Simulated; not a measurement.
# AlBSiH3OF at 2 levels of theory: results, times and hardware

AlBSiH3OF (SMILES [F][Al]1[BH]O[SiH2]1) has 8 atoms, and is taken here as neutral and with spin multiplicity 1. A run at the r²SCAN-D4/def2-SVP level (93 basis functions) took 3.3 s, on 1 thread of an Arm Neoverse V1.

Neighbour distances include: Al–Si 2.47 Å, Al–F 1.66 Å, Si–O 1.70 Å, Al–B 2.12 Å. Single points, computed with an electronic-structure code. Each one ran with 1 thread of an Arm Neoverse V1.

| Method | Basis | Energy (hartree) | HOMO–LUMO gap (eV) | Wall time | Notes |
| --- | --- | --- | --- | --- | --- |
| r²SCAN-D4 | def2-SVP (93 functions) | −733.25746 | 3.35 | 3.3 s | no search from other starts |
| HF | STO-3G (36 functions) | −722.65987 | – | 0.22 s |  |

No cost ratio is given, since the runs differ in settings.

The r²SCAN-D4/def2-SVP run was launched with `dft run input.yaml --threads 1 --pin off --max-ram 2610MiB --events-out events.jsonl --progress --plain --runs-dir runs`.

Times are wall-clock times, each measured once on a shared host, where other jobs can slow it. The times of the program are those of a development build of December 2026. Unless noted, its times include a search for a lower state from other starts. Results belong to these settings; their convergence is not shown here.
